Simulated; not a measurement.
# Ru16Ag at 3 levels of theory: results, times and hardware

The system is a slab of composition Ru16Ag. A run at the r²SCAN level (17 atoms, 6×6×1 k mesh) took 22 s, on one NVIDIA H100 GPU and 2 threads of an AMD EPYC 7R13 (Zen 3).

Cell: 17 atoms, edges of 5.400, 5.400 and 22.915 Å, angles of 90°, 90° and 60°. Single points with forces, computed with an electronic-structure code. Settings: a 6×6×1 k mesh; no spin polarisation. Each run used one NVIDIA H100 GPU and 2 threads of an AMD EPYC 7R13 (Zen 3).

| Method | Basis | Gap (eV) | Largest force (eV/Å) | Wall time |
| --- | --- | --- | --- | --- |
| PBE | PAW, 420 eV | none | 0.721 | 15 s |
| revPBE-D3(BJ) | PAW, 420 eV | none | 0.551 | 21 s |
| r²SCAN | PAW, 500 eV | none | 0.743 | 22 s |

No ratio to PBE is drawn for r²SCAN, since the runs differ in settings. The forces show that the atoms are well away from equilibrium.

Times are wall-clock times, each measured once on a shared host, where other jobs can slow it. Other jobs may have used the GPU too. The times of the program are those of a development build of December 2026. Results belong to these settings; their convergence is not shown here.
